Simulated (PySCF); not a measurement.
# How long does PBE0 take for C3H8O2S?

C3H8O2S (SMILES CCS(=O)OC) has 14 atoms, and is taken here as neutral and with spin multiplicity 1. A TDDFT calculation at the PBE0/def2-SVPD level (197 basis functions) finished in 15 s in PySCF, on 1 thread of an Intel Xeon Platinum 8581C (Emerald Rapids). Every run below took under a minute.

Neighbour distances include: S–O 1.45 to 1.69 Å, C–S 1.85 Å, C–O 1.40 Å, C–C 1.51 Å. TDDFT calculation with polarisability, computed with PySCF 2.14.0 (with in-house routines). Settings: def2-SVPD (197 functions); density fitting. PBE0 (4 singlets; Tamm–Dancoff) took 15 s on 1 thread of an Intel Xeon Platinum 8581C (Emerald Rapids). Result: lowest singlet excitation 5.55 eV, HOMO–LUMO gap 7.03 eV.

The geometry is the same as above. NMR calculation, run with PySCF 2.14.0 (with in-house routines). Settings: pcSseg-1 (149 functions); density fitting. KT2 took 21 s on 1 thread of an Intel Xeon Platinum 8581C (Emerald Rapids). Result: mean C shielding 151.1 ppm, mean H shielding 29.18 ppm, HOMO–LUMO gap 4.80 eV.

Times are wall-clock times, each measured once on a shared host, where other jobs can slow it. Results belong to these settings; their convergence is not shown here.
